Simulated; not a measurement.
# How long does HSE06 take for LiAl47O72?

The system is a supercell of composition LiAl47O72 with a charge of +1 per cell. A run at the HSE06 level (120 atoms, 1×1×1 shifted k mesh) needed 2.5 min, on one NVIDIA GB300 GPU and 8 threads of an Arm Neoverse V2. Every run below took under five minutes.

Cell: 120 atoms, edges of 9.548, 9.548 and 13.014 Å, angles of 90°, 90° and 120°, 8.56 Å³ per atom. Single point with forces, populations and analysis of states, computed with an electronic-structure code. Settings: plane waves to 420 eV with PAW; a 1×1×1 shifted k mesh; spin-polarised; symmetry off. HSE06 took 2.5 min on one NVIDIA GB300 GPU and 8 threads of an Arm Neoverse V2. Result: gap 0.41 eV, largest force 1.078 eV/Å, net moment 3.00 μB.

At one k point in this cell, the results of HSE06 may be off. The forces show that the atoms are well away from equilibrium.

Starting cell: 120 atoms, edges of 9.548, 9.548 and 13.014 Å, angles of 90°, 90° and 120°, 8.56 Å³ per atom. Its atoms' positions may differ from those above. Relaxation of the atoms, computed with an electronic-structure code. Further output: populations. Settings: plane waves to 420 eV with PAW; a 1×1×1 shifted k mesh; spin-polarised; symmetry off. PBEsol took 19 s on one NVIDIA GB300 GPU and 8 threads of an Arm Neoverse V2. Result: gap 0.04 eV, net moment 3.00 μB.

The HSE06 run was launched with `dft run in.yaml --threads 8 --pin off --max-ram 118750MiB --runs-dir r --events-out ev --progress --plain --backend cuda --devices 0,`.

Each time is the wall time of a single run on a shared host, where other jobs can slow it. Other jobs may have used the GPU too. The program was a development build of December 2026, and later builds may differ in speed. With spin, its times can include a search for a lower state. Gaps lie between the cell's highest filled and lowest empty level on the k mesh. The 1×1×1 mesh is coarse, and a denser one would cost more. The results hold for the settings shown, and need not be converged.
